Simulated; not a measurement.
Timings for ZrHO2: PBE, CCSDT(Q) and more

ZrHO2 has 4 atoms, and is taken here with a charge of +1 and with spin multiplicity 3, which need not be its ground state. A run at the CCSDT(Q)/def2-SVP level (64 basis functions) finished in 32 s, on one NVIDIA H100 GPU and 2 threads of an AMD EPYC 7R13 (Zen 3).

Neighbour distances: Zr–O 1.74 to 1.94 Å, Zr–H 1.89 Å. Single points, computed with an electronic-structure code. Settings: def2-SVP (64 functions); unrestricted; core potential.

Method    Energy (hartree)  Correlation energy (hartree)  Wall time  Hardware                                            Notes
PBE       −197.46764        –                             7.5 s      1 thread, AMD EPYC 7R13 (Zen 3)
r²SCAN    −197.54645        –                             12 s       1 thread, AMD EPYC 7R13 (Zen 3)                     also forces
HF        −196.35889        –                             6.5 s      1 thread, AMD EPYC 7R13 (Zen 3)
B3LYP     −197.60066        –                             6.0 s      1 thread, AMD EPYC 7R13 (Zen 3)
PBE0      −197.40896        –                             7.5 s      1 thread, AMD EPYC 7R13 (Zen 3)                     also forces
r²SCANh   −197.51219        –                             10 s       1 thread, AMD EPYC 7R13 (Zen 3)
B2PLYP    −197.30467        –                             21 s       1 thread, AMD EPYC 7R13 (Zen 3)                     6 frozen orbitals
RPA@PBE   −197.00031        −0.76613                      8.0 s      1 thread, AMD EPYC 7R13 (Zen 3)                     6 frozen orbitals
CCSDT(Q)  −196.81864        −0.47746                      32 s       1 × NVIDIA H100 + 2 threads, AMD EPYC 7R13 (Zen 3)  6 frozen orbitals

No ratio to PBE is drawn for the higher levels, because of different hardware or settings or searches for a lower state. Some correlated runs don't start from the lowest Hartree–Fock determinant. The T1 diagnostic reaches 0.058, so coupled cluster is less dependable here than usual.

The CCSDT(Q) run was launched with:
    dft run in.yaml --threads 2 --pin off --events-out ev --progress --plain --max-ram 24576MiB --backend cuda --devices 0, --max-vram 18GiB

Each time is the wall time of a single run on a shared host, where other jobs can slow it. Other jobs may have used the GPU too. The program was a development build of December 2026, and later builds may differ in speed. Unless noted, its times include a search for a lower state from other starts. Results belong to these settings; their convergence is not shown here.
